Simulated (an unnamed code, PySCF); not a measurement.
# The cost of calculations on CH9NOSi2

CH9NOSi2 (SMILES C[SiH](N)[SiH2]O) has 14 atoms, and is taken here as neutral and with spin multiplicity 1. A run at the CCSD(T)/def2-TZVPP level (303 basis functions) needed 6.7 min in the unnamed code, on 4 threads of an Intel Xeon Platinum 8488C (Sapphire Rapids).

Neighbour distances include: Si–Si 2.35 Å, Si–O 1.66 Å, Si–N 1.75 Å, Si–C 1.87 Å. Single points, computed with the unnamed code. Each run used 4 threads of an Intel Xeon Platinum 8488C (Sapphire Rapids).

| Method | Basis | Energy (hartree) | Correlation energy (hartree) | HOMO–LUMO gap (eV) | Dipole (D) | Wall time | Notes |
| --- | --- | --- | --- | --- | --- | --- | --- |
| LDA | def2-TZVPP (303 functions) | −748.92824 | – | 4.78 | – | 1.2 s |  |
| BLYP-D4 | def2-TZVPP (303 functions) | −752.60898 | – | 4.93 | – | 1.9 s |  |
| B97M-V | def2-TZVPP (303 functions) | −752.47968 | – | 5.41 | – | 6.0 s |  |
| r²SCAN-D4 | def2-TZVPP (303 functions) | −752.51414 | – | 5.54 | 2.87 | 3.7 s | also forces |
| HSE06-D4 | def2-TZVPP (303 functions) | −752.20304 | – | 6.21 | – | 3.4 s |  |
| PBE0-D4 | def2-TZVPP (303 functions) | −752.22616 | – | 6.98 | – | 3.2 s |  |
| ωB97X-V | def2-TZVPP (303 functions) | −752.51333 | – | 11.26 | – | 7.0 s |  |
| PBE-QIDH | def2-TZVPP (303 functions) | −752.02688 | – | – | – | 5.5 s | 13 frozen orbitals |
| MP2 | def2-QZVPP (581 functions) | −751.44424 | −0.95260 | – | – | 26 s | 13 frozen orbitals |
| RPA@PBE | def2-TZVPP (303 functions) | −751.89851 | −1.49891 | – | – | 6.0 s | 13 frozen orbitals |
| CCSD(T) | def2-TZVPP (303 functions) | −751.44101 | −0.97607 | – | – | 6.7 min | 13 frozen orbitals |

At the same numerical settings on the same kind of machine, PBE-QIDH/def2-TZVPP took about 4.4 times as long as LDA/def2-TZVPP, RPA@PBE/def2-TZVPP about 4.8 times and CCSD(T)/def2-TZVPP about 320 times. No ratio to LDA/def2-TZVPP is drawn for r²SCAN-D4/def2-TZVPP or MP2/def2-QZVPP, since the runs differ in settings.

Another geometry was used too. Neighbour distances include: Si–Si 2.34 Å, Si–O 1.68 Å, Si–N 1.74 Å, Si–C 1.88 Å. NMR calculations, run with PySCF 2.14.0 (with in-house routines). Settings: pcSseg-1 (144 functions); density fitting. Hardware for each run: 1 thread of an AMD EPYC 7R43 (Zen 3).

| Method | Mean C shielding (ppm) | Mean H shielding (ppm) | HOMO–LUMO gap (eV) |
| --- | --- | --- | --- |
| PBE | 182.0 | 29.19 | 4.68 |
| B3LYP | 181.1 | 29.46 | 6.51 |

The CCSD(T)/def2-TZVPP run was launched with `dft run in.yaml --threads 4 --pin off --events-out ev --progress --plain --max-ram 10444MiB`.

Times are wall-clock times, each measured once on a host shared with other jobs, which makes it rough. The unnamed code was a development build of December 2026, and later builds may differ in speed. Unless noted, its times include a search for a lower state from other starts. Results belong to these settings; their convergence is not shown here.
